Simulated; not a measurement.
# The cost of calculations on GeSiH2Br2

GeSiH2Br2 (SMILES Br.[SiH]#[Ge][Br]) has 6 atoms, and is taken here as neutral and with spin multiplicity 1. A run at the r²SCAN-D4/def2-SVP level (124 basis functions) needed 3.3 s, on 2 threads of an Arm Neoverse V1. Every run below took under ten seconds.

Neighbour distances: Ge–Br 2.42 Å, Ge–Si 2.45 Å, Br–H 1.40 Å, Si–H 1.53 Å. No bond of normal length joins HBr and GeSiHBr, which come within 2.73 Å. Single points, run with an electronic-structure code. Each one ran with 2 threads of an Arm Neoverse V1.
- r²SCAN-D4 (def2-SVP, 124 functions; no search from other starts): 3.3 s; energy −7514.95442 hartree
- HF (STO-3G, 65 functions): 0.60 s; energy −7427.76850 hartree

No cost ratio is given, since the runs differ in settings.

The r²SCAN-D4/def2-SVP run was launched with `dft run input.yaml --threads 2 --pin off --max-ram 4350MiB --events-out events.jsonl --progress --plain --runs-dir runs`.

Each time is the wall time of a single run on a shared host, where other jobs can slow it. The program was a development build of December 2026, and later builds may differ in speed. Unless noted, its times include a search for a lower state from other starts. The results hold for the settings shown, and need not be converged.
